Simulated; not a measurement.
# C3H5AlO at 11 levels of theory: results, times and hardware

C3H5AlO (SMILES C=[C]1O[CH2][AlH]1) has 10 atoms, and is taken here as neutral and with spin multiplicity 1. A run at the CCSD(T)/def2-TZVPP level (236 basis functions) needed 11 min, on 2 threads of an Arm Neoverse V1.

Neighbour distances include: Al–C 1.94 to 1.97 Å, C–O 1.39 to 1.45 Å, C–C 1.33 Å, Al–H 1.59 Å. Single points, run with an electronic-structure code. Each run used 2 threads of an Arm Neoverse V1.

| Method | Basis | Energy (hartree) | Correlation energy (hartree) | HOMO–LUMO gap (eV) | Dipole (D) | Wall time | Notes |
| --- | --- | --- | --- | --- | --- | --- | --- |
| BLYP-D4 | def2-TZVPP (236 functions) | −434.94552 | – | 2.75 | – | 3.6 s |  |
| revPBE-D4 | def2-TZVPP (236 functions) | −434.90182 | – | 2.82 | – | 3.6 s |  |
| B97M-V | def2-TZVPP (236 functions) | −434.91241 | – | 3.14 | – | 15 s |  |
| r²SCAN-D4 | def2-TZVPP (236 functions) | −434.85214 | – | 3.21 | 1.97 | 9.0 s | also forces |
| BHLYP-D4 | def2-TZVPP (236 functions) | −434.88250 | – | 6.44 | – | 5.5 s |  |
| HSE06-D4 | def2-TZVPP (236 functions) | −434.63620 | – | 3.91 | – | 5.5 s |  |
| PBE0-D4 | def2-TZVPP (236 functions) | −434.65267 | – | 4.67 | – | 4.8 s |  |
| B2PLYP | def2-TZVPP (236 functions) | −434.71358 | – | – | – | 10 s | 9 frozen orbitals |
| MP2 | def2-QZVPP (448 functions) | −434.15976 | −0.84849 | – | – | 45 s | 9 frozen orbitals |
| RPA@PBE | def2-TZVPP (236 functions) | −434.53633 | −1.30017 | – | – | 12 s | 9 frozen orbitals |
| CCSD(T) | def2-TZVPP (236 functions) | −434.15809 | −0.86257 | – | – | 11 min | 9 frozen orbitals |

On like hardware and at like settings, B2PLYP/def2-TZVPP took about 2.8 times as long as BLYP-D4/def2-TZVPP, RPA@PBE/def2-TZVPP about 3.2 times and CCSD(T)/def2-TZVPP about 190 times. No ratio to BLYP-D4/def2-TZVPP is drawn for r²SCAN-D4/def2-TZVPP or MP2/def2-QZVPP, since the runs differ in settings.

The CCSD(T)/def2-TZVPP run was launched with `dft run in.yaml --threads 2 --pin off --events-out ev --progress --plain --max-ram 4352MiB`.

Times are wall-clock times, each measured once on a host shared with other jobs, which makes it rough. The times of the program are those of a development build of December 2026. Unless noted, its times include a search for a lower state from other starts. Results belong to these settings; their convergence is not shown here.
